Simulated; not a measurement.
What LDA and CCSD(T) cost for CH5FSiZn

CH5FSiZn (SMILES FC[SiH2][ZnH]) has 9 atoms, and is taken here as neutral and with spin multiplicity 1. A run at the CCSD(T)/def2-TZVPP level (238 basis functions) needed 97 s, on 4 threads of an Arm Neoverse V2. Every run below took under five minutes.

Neighbour distances include: Zn–Si 2.38 Å, Si–C 1.91 Å, C–F 1.40 Å, Zn–H 1.56 Å. Single points, run with an electronic-structure code. Each run used 4 threads of an Arm Neoverse V2.

Method      Basis                       Energy (hartree)  Correlation energy (hartree)  HOMO–LUMO gap (eV)  Dipole (D)  Wall time  Notes
LDA         def2-TZVPP (238 functions)  −2204.80021       –                             4.24                –           1.0 s
BLYP-D4     def2-TZVPP (238 functions)  −2209.95040       –                             4.29                –           1.8 s
B97M-V      def2-TZVPP (238 functions)  −2209.42162       –                             4.68                –           7.0 s
r²SCAN-D4   def2-TZVPP (238 functions)  −2209.77871       –                             4.85                1.38        4.1 s      also forces
HSE06-D4    def2-TZVPP (238 functions)  −2209.35824       –                             5.37                –           2.8 s
PBE0-D4     def2-TZVPP (238 functions)  −2209.37366       –                             6.12                –           2.5 s
r²SCANh-D4  def2-TZVPP (238 functions)  −2209.75401       –                             5.49                –           4.2 s
B2PLYP      def2-TZVPP (238 functions)  −2209.38974       –                             –                   –           4.1 s      16 frozen orbitals
MP2         def2-QZVPP (434 functions)  −2208.18609       −1.13928                      –                   –           14 s       16 frozen orbitals
RPA@PBE     def2-TZVPP (238 functions)  −2208.48124       −1.56916                      –                   –           3.7 s      16 frozen orbitals
CCSD(T)     def2-TZVPP (238 functions)  −2208.07303       −1.08235                      –                   –           97 s       16 frozen orbitals

With matching settings and hardware, B2PLYP/def2-TZVPP took about 4.1 times as long as LDA/def2-TZVPP, RPA@PBE/def2-TZVPP about 3.7 times and CCSD(T)/def2-TZVPP about 97 times. No ratio to LDA/def2-TZVPP is drawn for r²SCAN-D4/def2-TZVPP or MP2/def2-QZVPP, since the runs differ in settings.

The CCSD(T)/def2-TZVPP run was launched with:
    dft run in.yaml --threads 4 --pin off --events-out ev --progress --plain --max-ram 10444MiB

Times are wall-clock times, each measured once on a shared host, where other jobs can slow it. The times of the program are those of a development build of December 2026. Unless noted, its times include a search for a lower state from other starts. The results hold for the settings shown, and need not be converged.
